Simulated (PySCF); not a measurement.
# C11H15N5O3: results and run times by method

C11H15N5O3 (SMILES Nc1ncnc2c1ncn2CC1CC(O)C(CO)O1) has 34 atoms, and is taken here as neutral and with spin multiplicity 1. An NMR calculation at the B3LYP/pcSseg-1 level (398 basis functions) took 5.5 min in PySCF, on 1 thread of an AMD EPYC 9R14 (Zen 4). Every run below took under ten minutes.

Neighbour distances include: C–O 1.40 to 1.43 Å, C–N 1.30 to 1.43 Å, C–C 1.41 to 1.54 Å, O–H 0.96 to 0.97 Å. NMR calculations, computed with PySCF 2.14.0 (with in-house routines). Settings: pcSseg-1 (398 functions); density fitting. Each one ran with 1 thread of an AMD EPYC 9R14 (Zen 4).

| Method | Mean C shielding (ppm) | Mean H shielding (ppm) | HOMO–LUMO gap (eV) | Wall time |
| --- | --- | --- | --- | --- |
| PBE | 78.0 | 27.44 | 3.96 | 6.8 min |
| B3LYP | 75.8 | 27.68 | 5.45 | 5.5 min |
| PBE0 | 82.3 | 27.55 | 5.85 | 5.3 min |

No ratio to PBE is drawn for B3LYP or PBE0, because of possibly different loads on the hosts. A busy host probably lengthened the runs of PBE, B3LYP and PBE0.

Times are wall-clock times, each measured once on a host shared with other jobs, which makes it rough. The results hold for the settings shown, and need not be converged.
